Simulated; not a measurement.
What PBEsol and r²SCAN cost for IrP2

The system is a crystal of composition IrP2. A relaxation of cell and atoms at the r²SCAN+rVV10 level (6 atoms, 8×8×8 k mesh) needed 2.1 min, on 2 threads of an Intel Xeon at 2.7 GHz. Every run below took under ten minutes.

Starting cell: 6 atoms, space group R-3m, edges of 7.790 Å, angles of 28.3°, 15.66 Å³ per atom. Relaxation of cell and atoms, run with an electronic-structure code. Settings: plane waves to 500 eV with PAW; an 8×8×8 k mesh; no spin polarisation. r²SCAN+rVV10 took 2.1 min on 2 threads of an Intel Xeon at 2.7 GHz. Result: relaxed volume 15.92 Å³/atom, no gap.

Starting cell: 6 atoms, space group P1, edges of 7.711, 7.668 and 7.666 Å, angles of 28.7°, 28.5° and 28.4°, 15.23 Å³ per atom. Relaxation of cell and atoms, run with an electronic-structure code. Settings: plane waves to 420 eV with PAW; a 6×6×6 k mesh; no spin polarisation. PBEsol took 5.0 min on 2 threads of an Intel Xeon at 2.7 GHz. Result: relaxed volume 15.90 Å³/atom, no gap.

The r²SCAN+rVV10 run was launched with:
    dft run input.yaml --threads 2 --pin off --max-ram 2211MiB --backend cpu --events-out ev --progress --plain --runs-dir out

Times are wall-clock times, each measured once on a host shared with other jobs, which makes it rough. The times of the program are those of a development build of December 2026. The results hold for the settings shown, and need not be converged.
